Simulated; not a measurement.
# Rb3H3: results and run times by method

Rb3H3 has 6 atoms, and is taken here as neutral and with spin multiplicity 1. A run at the PBE0-D4/def2-TZVPD level (126 basis functions) took 1.4 s, on 4 threads of an Arm Neoverse V2. Every run below took under ten seconds.

Neighbour distances: Rb–Rb 3.71 to 4.91 Å, Rb–H 2.66 Å. No bond of normal length joins Rb3H, H and H, which come within 3.20 Å. Single points, run with an electronic-structure code. Settings: def2-TZVPD (126 functions); core potential. Hardware for each run: 4 threads of an Arm Neoverse V2.

| Method | Energy (hartree) | HOMO–LUMO gap (eV) | Wall time | Notes |
| --- | --- | --- | --- | --- |
| PBE-D4 | −74.00669 | 1.28 | 1.4 s | no search from other starts; started from an earlier run |
| r²SCAN-D4 | −74.05334 | 1.88 | 2.6 s | no search from other starts; started from an earlier run |
| PBE0-D4 | −74.00690 | 2.64 | 1.4 s |  |

No ratio to PBE-D4 is drawn for r²SCAN-D4 or PBE0-D4, because of different settings or a start from an earlier run.

The PBE0-D4 run was launched with `dft run in.yaml --threads 4 --pin off --events-out ev --progress --plain --max-ram 3916MiB`.

Each time is the wall time of a single run on a shared host, where other jobs can slow it. The program was a development build of December 2026, and later builds may differ in speed. Unless noted, its times include a search for a lower state from other starts. Results belong to these settings; their convergence is not shown here.
